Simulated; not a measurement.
# How long does CCSD(T) take for C3H2F4S?

C3H2F4S (SMILES FCC(=S)C(F)(F)F) has 10 atoms, and is taken here as neutral and with spin multiplicity 1. A run at the CCSD(T)/def2-SVP level (126 basis functions) finished in 29 s, on 2 threads of an Intel Xeon at 2.7 GHz. Every run below took under a minute.

Neighbour distances: C–S 1.61 Å, C–F 1.32 to 1.36 Å, C–C 1.50 to 1.53 Å, C–H 1.10 to 1.11 Å. Single points, run with an electronic-structure code. Each run used 2 threads of an Intel Xeon at 2.7 GHz.
- MP2 (def2-TZVPP, 287 functions; 12 frozen orbitals): 13 s; energy −911.88868 hartree, correlation energy −1.63389 hartree
- CCSD(T) (def2-SVP, 126 functions; 12 frozen orbitals): 29 s; energy −910.81163 hartree, correlation energy −1.32360 hartree

No cost ratio is given, since the runs differ in settings.

Another geometry was used too. Neighbour distances: C–S 1.61 Å, C–F 1.33 to 1.36 Å, C–C 1.50 to 1.52 Å, C–H 1.10 Å. Single point, run with an electronic-structure code. Settings: def2-SVP (126 functions); no search from other starts. r²SCAN-D4 took 2.2 s on 2 threads of an Intel Xeon at 2.7 GHz. Result: energy −912.28228 hartree.

The CCSD(T)/def2-SVP run was launched with `dft run input.yaml --threads 2 --pin off --max-ram 4350MiB --events-out events.jsonl --progress --plain --runs-dir runs`.

Times are wall-clock times, each measured once on a shared host, where other jobs can slow it. The program was a development build of December 2026, and later builds may differ in speed. Unless noted, its times include a search for a lower state from other starts. The results hold for the settings shown, and need not be converged.
